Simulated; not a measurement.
How long does r²SCAN take for Ge2Bi2O?

The system is a crystal of composition Ge2Bi2O. A run at the r²SCAN level (5 atoms, 12×12×4 k mesh) took 55 s, on 1 thread of an Arm Neoverse V1. Every run below took under a minute.

Cell: 5 atoms, space group P-3m1, edges of 4.370, 4.370 and 9.260 Å, angles of 90°, 90° and 120°, 30.62 Å³ per atom. Single points with forces and stress, run with an electronic-structure code. Settings: no spin polarisation.

Method  Basis        k mesh   Gap (eV)  Pressure (GPa)  Largest force (eV/Å)  Wall time  Hardware
PBE     PAW, 420 eV  6×6×4    none      0.1             0.037                 2.5 s      4 threads, Arm Neoverse V1
r²SCAN  PAW, 500 eV  12×12×4  none      −2.0            0.359                 55 s       1 thread, Arm Neoverse V1

No ratio is drawn from the two times, since the runs differ in hardware and settings.

The r²SCAN run was launched with:
    dft run input.yaml --threads 1 --pin off --max-ram 2560MiB --backend cpu --events-out ev --progress --plain --runs-dir out

Each time is the wall time of a single run on a shared host, where other jobs can slow it. The program was a development build of December 2026, and later builds may differ in speed. The results hold for the settings shown, and need not be converged.
